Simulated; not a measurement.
# The cost of calculations on C5H9Al

C5H9Al (SMILES CC(C)C#[C][AlH2]) has 15 atoms, and is taken here as neutral and with spin multiplicity 1. A run at the r²SCAN-D4/def2-SVP level (133 basis functions) finished in 1.1 s, on 4 threads of an Intel Xeon Platinum 8375C (Ice Lake). Every run below took under ten seconds.

Neighbour distances: Al–C 1.93 Å, C–C 1.22 to 1.53 Å, Al–H 1.55 Å, C–H 1.09 to 1.10 Å. Single points, computed with an electronic-structure code. Each run used 4 threads of an Intel Xeon Platinum 8375C (Ice Lake).

| Method | Basis | Energy (hartree) | Wall time | Notes |
| --- | --- | --- | --- | --- |
| r²SCAN-D4 | def2-SVP (133 functions) | −437.94153 | 1.1 s | no search from other starts |
| HF | STO-3G (43 functions) | −431.22937 | 0.16 s |  |

No cost ratio is given, since the runs differ in settings.

The r²SCAN-D4/def2-SVP run was launched with `dft run input.yaml --threads 4 --pin off --max-ram 7830MiB --events-out events.jsonl --progress --plain --runs-dir runs`.

Times are wall-clock times, each measured once on a shared host, where other jobs can slow it. The program was a development build of December 2026, and later builds may differ in speed. Unless noted, its times include a search for a lower state from other starts. Results belong to these settings; their convergence is not shown here.
